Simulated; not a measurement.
# Timings for C4H3BrCl2O: r²SCAN, CCSD(T) and more

C4H3BrCl2O (SMILES O=C=C(Cl)C(Br)CCl) has 11 atoms, and is taken here as neutral and with spin multiplicity 1. A run at the CCSD(T)/def2-SVP level (153 basis functions) took 41 s, on 4 threads of an Arm Neoverse V2. Every run below took under a minute.

Neighbour distances include: C–Br 2.02 Å, C–Cl 1.75 to 1.81 Å, C–O 1.16 Å, C–C 1.33 to 1.52 Å. Single points, computed with an electronic-structure code. Hardware for each run: 4 threads of an Arm Neoverse V2.

| Method | Basis | Energy (hartree) | Correlation energy (hartree) | Wall time | Notes |
| --- | --- | --- | --- | --- | --- |
| MP2 | def2-TZVPP (329 functions) | −3721.08266 | −1.52297 | 11 s | 24 frozen orbitals |
| CCSD(T) | def2-SVP (153 functions) | −3719.95801 | −1.29708 | 41 s | 24 frozen orbitals |

No cost ratio is given, since the runs differ in settings.

Another geometry was used too. Neighbour distances include: C–Br 2.00 Å, C–Cl 1.76 to 1.78 Å, C–O 1.16 Å, C–C 1.30 to 1.52 Å. Single point, computed with an electronic-structure code. Settings: def2-SVP (153 functions); no search from other starts. r²SCAN-D4 took 2.1 s on 4 threads of an Arm Neoverse V2. Result: energy −3723.01108 hartree.

The CCSD(T)/def2-SVP run was launched with `dft run input.yaml --threads 4 --pin off --max-ram 7830MiB --events-out events.jsonl --progress --plain --runs-dir runs`.

Times are wall-clock times, each measured once on a host shared with other jobs, which makes it rough. The program was a development build of December 2026, and later builds may differ in speed. Unless noted, its times include a search for a lower state from other starts. The results hold for the settings shown, and need not be converged.
